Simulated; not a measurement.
# W24NS47 at 3 levels of theory: results, times and hardware

The system is a supercell of composition W24NS47 with a charge of −1 per cell. A run at the HSE06 level (72 atoms, 1×1×1 shifted k mesh) took 16 s, on one NVIDIA H100 GPU and 4 threads of an AMD EPYC 7R13 (Zen 3), building on an earlier run. Every run below took under a minute.

Cell: 72 atoms, edges of 10.833, 10.833 and 12.165 Å, angles of 90°, 90° and 120°, 17.17 Å³ per atom. Single points with forces, run with an electronic-structure code. Settings: no spin polarisation. Hardware for each run: one NVIDIA H100 GPU and 4 threads of an AMD EPYC 7R13 (Zen 3).
- PBE (plane waves to 420 eV with PAW (an earlier set); 2×2×2 shifted mesh; started from an earlier run; also populations and analysis of states): 8.2 s; gap 1.14 eV, largest force 0.099 eV/Å
- r²SCAN (plane waves to 500 eV with PAW (an earlier set); 2×2×2 shifted mesh): 5.1 s; gap 1.26 eV, largest force 0.376 eV/Å
- HSE06 (plane waves to 420 eV with PAW (an earlier set); 1×1×1 shifted mesh; started from an earlier run; also populations and analysis of states): 16 s; gap 2.24 eV, largest force 0.561 eV/Å

No ratio to PBE is drawn for r²SCAN or HSE06, since the runs differ in settings.

Times are wall-clock times, each measured once on a host shared with other jobs, which makes it rough. Other jobs may have used the GPU too. The times of the program are those of a development build of December 2026. Gaps lie between the cell's highest filled and lowest empty level on the k mesh. The results hold for the settings shown, and need not be converged.
